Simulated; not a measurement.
# The cost of calculations on W2H3

W2H3 has 5 atoms, and is taken here with a charge of −1 and with spin multiplicity 1. A run at the PBE0-D4/def2-TZVPD level (113 basis functions) took 1.4 s, on 4 threads of an Arm Neoverse V2. Every run below took under ten seconds.

Neighbour distances: W–W 2.18 Å, W–H 1.71 to 1.72 Å. Single points, computed with an electronic-structure code. Settings: def2-TZVPD (113 functions); core potential. Each one ran with 4 threads of an Arm Neoverse V2.
- PBE-D4 (no search from other starts; started from an earlier run): 1.2 s; energy −135.96808 hartree, HOMO–LUMO gap 0.70 eV
- r²SCAN-D4 (no search from other starts; started from an earlier run): 2.4 s; energy −135.92631 hartree, HOMO–LUMO gap 0.87 eV
- PBE0-D4: 1.4 s; energy −135.82540 hartree, HOMO–LUMO gap 2.00 eV

No ratio to PBE-D4 is drawn for r²SCAN-D4 or PBE0-D4, because of different settings or a start from an earlier run. The highest filled level lies above zero in at least one run, where the extra charge is then held only by the finite basis.

The PBE0-D4 run was launched with `dft run in.yaml --threads 4 --pin off --events-out ev --progress --plain --max-ram 3916MiB`.

Each time is the wall time of a single run on a host shared with other jobs, which makes it rough. The program was a development build of December 2026, and later builds may differ in speed. Unless noted, its times include a search for a lower state from other starts. The results hold for the settings shown, and need not be converged.
